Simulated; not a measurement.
# SnGeH6O2: results and run times by method

SnGeH6O2 has 10 atoms, and is taken here as neutral and with spin multiplicity 1. A run at the r²SCAN-D4/def2-SVP level (116 basis functions) took 2.2 s, on 2 threads of an Arm Neoverse V1. Every run below took under ten seconds.

Neighbour distances include: Sn–O 2.06 Å, Ge–O 1.76 Å, Sn–H 1.91 Å, Ge–H 1.49 to 1.50 Å. No bond of normal length joins GeH4O and SnH2O, which come within 2.64 Å. Single points, computed with an electronic-structure code. Hardware for each run: 2 threads of an Arm Neoverse V1.
- r²SCAN-D4 (def2-SVP, 116 functions; no search from other starts; core potential): 2.2 s; energy −2444.98208 hartree
- HF (STO-3G, 61 functions): 0.67 s; energy −8166.18046 hartree

No cost ratio is given, since the runs differ in settings.

The r²SCAN-D4/def2-SVP run was launched with `dft run input.yaml --threads 2 --pin off --max-ram 4350MiB --events-out events.jsonl --progress --plain --runs-dir runs`.

Each time is the wall time of a single run on a shared host, where other jobs can slow it. The times of the program are those of a development build of December 2026. Unless noted, its times include a search for a lower state from other starts. Results belong to these settings; their convergence is not shown here.
